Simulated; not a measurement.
# How long does PBE0 take for C13H11IO3S?

C13H11IO3S has 29 atoms, and is taken here as neutral and with spin multiplicity 3, which need not be its ground state. A run at the PBE0-D4/def2-TZVP level (649 basis functions) finished in 19 s, on one NVIDIA H100 GPU and 2 threads of an AMD EPYC 7R13 (Zen 3). Every run below took under a minute.

Neighbour distances include: O–I 2.36 Å, C–I 2.14 to 2.16 Å, S–O 1.49 to 1.58 Å, C–S 1.81 Å. Single points, run with an electronic-structure code. Settings: def2-TZVP (649 functions); unrestricted; no search from other starts; density fitting; core potential. Each run used one NVIDIA H100 GPU and 2 threads of an AMD EPYC 7R13 (Zen 3).

| Method | Energy (hartree) | Wall time | Notes |
| --- | --- | --- | --- |
| PBE-D4 | −1422.69695 | 16 s | started from an earlier run |
| PBE0-D4 | −1422.75727 | 19 s |  |

No cost ratio is given, since the runs differ in settings.

The PBE0-D4 run was launched with `dft run in.yaml --threads 2 --pin off --events-out ev --progress --plain --max-ram 20480MiB --backend cuda --devices 0, --max-vram 18GiB`.

Each time is the wall time of a single run on a shared host, where other jobs can slow it. Other jobs may have used the GPU too. The times of the program are those of a development build of December 2026. The results hold for the settings shown, and need not be converged.
